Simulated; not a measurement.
# What LDA and CCSD(T) cost for NbNH3SOCl

NbNH3SOCl (SMILES [NH2][Nb]([OH])(=[S])[Cl]) has 8 atoms, and is taken here as neutral and with spin multiplicity 1. A run at the CCSD(T)/def2-TZVPP level (244 basis functions) needed 4.8 min, on 4 threads of an Arm Neoverse V1.

Neighbour distances include: Nb–Cl 2.30 Å, Nb–S 2.14 Å, Nb–O 1.88 Å, Nb–N 1.94 Å. Single points, run with an electronic-structure code. Settings: core potential. Each run used 4 threads of an Arm Neoverse V1.

| Method | Basis | Energy (hartree) | Correlation energy (hartree) | HOMO–LUMO gap (eV) | Dipole (D) | Wall time | Notes |
| --- | --- | --- | --- | --- | --- | --- | --- |
| LDA | def2-TZVPP (244 functions) | −1043.53498 | – | 3.68 | – | 2.0 s |  |
| BLYP-D4 | def2-TZVPP (244 functions) | −1047.44870 | – | 3.66 | – | 3.3 s |  |
| B97M-V | def2-TZVPP (244 functions) | −1047.23492 | – | 4.16 | – | 12 s |  |
| r²SCAN-D4 | def2-TZVPP (244 functions) | −1047.39486 | – | 4.06 | 3.33 | 8.0 s | also forces |
| HSE06-D4 | def2-TZVPP (244 functions) | −1047.01079 | – | 4.86 | – | 5.5 s |  |
| PBE0-D4 | def2-TZVPP (244 functions) | −1047.03270 | – | 5.63 | – | 4.1 s |  |
| ωB97X-V | def2-TZVPP (244 functions) | −1047.24974 | – | 9.96 | – | 12 s |  |
| PBE-QIDH | def2-TZVPP (244 functions) | −1046.78186 | – | – | – | 9.0 s | 12 frozen orbitals |
| MP2 | def2-QZVPP (425 functions) | −1046.20034 | −1.41606 | – | – | 25 s | 12 frozen orbitals |
| RPA@PBE | def2-TZVPP (244 functions) | −1046.62602 | −1.95867 | – | – | 7.5 s | 12 frozen orbitals |
| CCSD(T) | def2-TZVPP (244 functions) | −1046.11705 | −1.36709 | – | – | 4.8 min | 12 frozen orbitals |

At the same numerical settings on the same kind of machine, PBE-QIDH/def2-TZVPP took about 4.6 times as long as LDA/def2-TZVPP, RPA@PBE/def2-TZVPP about 3.8 times and CCSD(T)/def2-TZVPP about 150 times. No ratio to LDA/def2-TZVPP is drawn for r²SCAN-D4/def2-TZVPP or MP2/def2-QZVPP, since the runs differ in settings.

The CCSD(T)/def2-TZVPP run was launched with `dft run in.yaml --threads 4 --pin off --events-out ev --progress --plain --max-ram 10444MiB`.

Times are wall-clock times, each measured once on a host shared with other jobs, which makes it rough. The times of the program are those of a development build of December 2026. Unless noted, its times include a search for a lower state from other starts. The results hold for the settings shown, and need not be converged.
